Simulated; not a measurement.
# How long does CCSD(T) take for Ag3?

Ag3 has 3 atoms, and is taken here as neutral and with spin multiplicity 4, which need not be its ground state. A run at the CCSD(T)/def2-TZVP level (120 basis functions) took 66 s, on 4 threads of an Arm Neoverse V1, building on an earlier run. Every run below took under five minutes.

Neighbour distances: Ag–Ag 2.96 Å. Single points, computed with an electronic-structure code. Settings: def2-TZVP (120 functions); unrestricted; core potential; started from an earlier run. Each one ran with 4 threads of an Arm Neoverse V1.

| Method | Energy (hartree) | Correlation energy (hartree) | Wall time | Notes |
| --- | --- | --- | --- | --- |
| PBE-D4 | −440.97063 | – | 1.7 s | no search from other starts |
| revPBE-D4 | −441.11477 | – | 1.8 s | no search from other starts |
| r²SCAN-D4 | −441.07499 | – | 5.0 s | no search from other starts |
| HF | −438.32972 | – | 1.0 s | no search from other starts |
| LC-ωPBE | −440.96446 | – | 2.6 s | no search from other starts |
| PBE0-D4 | −440.91139 | – | 4.1 s |  |
| r²SCANh-D4 | −441.02600 | – | 5.0 s | no search from other starts |
| PBE-QIDH | −440.52105 | – | 5.0 s | no frozen orbitals; no search from other starts |
| RPA@PBE | −440.09833 | −1.84100 | 3.9 s | no frozen orbitals; no search from other starts |
| CCSD(T) | −439.68176 | −1.35205 | 66 s | no frozen orbitals; no search from other starts |

No ratio to PBE-D4 is drawn for the higher levels, because of different settings or a start from an earlier run.

The CCSD(T) run was launched with `dft run in.yaml --threads 4 --pin off --events-out ev --progress --plain --max-ram 3916MiB`.

Each time is the wall time of a single run on a host shared with other jobs, which makes it rough. The times of the program are those of a development build of December 2026. Unless noted, its times include a search for a lower state from other starts. Results belong to these settings; their convergence is not shown here.
